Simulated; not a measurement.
# The cost of calculations on SrGa63O95

The system is a supercell of composition SrGa63O95 with a charge of +1 per cell. A run at the HSE06 level (159 atoms, 1×1×1 k mesh) needed 49 s, on one NVIDIA H100 GPU and 4 threads of an AMD EPYC 7R13 (Zen 3), building on an earlier run. Every run below took under a minute.

Cell: 159 atoms, edges of 12.456, 12.333 and 11.754 Å, angles of 90°, 103.7° and 90°, 11.03 Å³ per atom. Single points with forces, computed with an electronic-structure code. Settings: a 1×1×1 k mesh; no spin polarisation. Each run used one NVIDIA H100 GPU and 4 threads of an AMD EPYC 7R13 (Zen 3).

| Method | Basis | Gap (eV) | Largest force (eV/Å) | Wall time | Notes |
| --- | --- | --- | --- | --- | --- |
| PBE | PAW (an earlier set), 420 eV | 1.88 | 0.035 | 3.1 s | started from an earlier run |
| r²SCAN | PAW (an earlier set), 500 eV | 2.49 | 0.378 | 4.5 s |  |
| HSE06 | PAW (an earlier set), 420 eV | 3.62 | 0.483 | 49 s | started from an earlier run; also populations and analysis of states |

No ratio to PBE is drawn for r²SCAN or HSE06, since the runs differ in settings. From PBE to HSE06 the gap goes from 1.88 to 3.62 eV.

Each time is the wall time of a single run on a shared host, where other jobs can slow it. Other jobs may have used the GPU too. The program was a development build of December 2026, and later builds may differ in speed. Gaps lie between the cell's highest filled and lowest empty level on the k mesh. The results hold for the settings shown, and need not be converged.
